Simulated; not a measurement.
# Timings for GaGeNH4O: r²SCAN, CCSD(T) and more

GaGeNH4O has 8 atoms, and is taken here as neutral and with spin multiplicity 1. A run at the CCSD(T)/def2-SVP level (112 basis functions) took 16 s, on 2 threads of an Intel Xeon Platinum 8259CL (Cascade Lake). Every run below took under a minute.

Neighbour distances include: Ga–Ge 2.88 Å, Ge–O 1.72 Å, Ga–O 1.92 Å, Ge–N 2.06 Å. Single points, computed with an electronic-structure code. Each one ran with 2 threads of an Intel Xeon Platinum 8259CL (Cascade Lake).

| Method | Basis | Energy (hartree) | Correlation energy (hartree) | HOMO–LUMO gap (eV) | Dipole (D) | Wall time | Notes |
| --- | --- | --- | --- | --- | --- | --- | --- |
| PBE0 | def2-TZVPD (221 functions) | −4133.70416 | – | 5.21 | 4.10 | 11 s | also forces |
| MP2 | def2-TZVPP (214 functions) | −4131.30815 | −0.92817 | – | – | 9.6 s | 20 frozen orbitals |
| CCSD(T) | def2-SVP (112 functions) | −4130.53242 | −0.83017 | – | – | 16 s | 20 frozen orbitals |

No ratio to PBE0/def2-TZVPD is drawn for MP2/def2-TZVPP or CCSD(T)/def2-SVP, since the runs differ in settings.

Another geometry was used too. Neighbour distances include: Ga–Ge 2.85 Å, Ge–O 1.67 Å, Ga–O 1.91 Å, Ge–N 2.14 Å. Single point, run with an electronic-structure code. Settings: def2-SVP (112 functions); no search from other starts. r²SCAN-D4 took 2.5 s on 2 threads of an Intel Xeon Platinum 8259CL (Cascade Lake). Result: energy −4133.61595 hartree, HOMO–LUMO gap 3.68 eV.

The CCSD(T)/def2-SVP run was launched with `dft run input.yaml --threads 2 --pin off --max-ram 4350MiB --events-out events.jsonl --progress --plain --runs-dir runs`.

Times are wall-clock times, each measured once on a shared host, where other jobs can slow it. The program was a development build of December 2026, and later builds may differ in speed. Unless noted, its times include a search for a lower state from other starts. The results hold for the settings shown, and need not be converged.
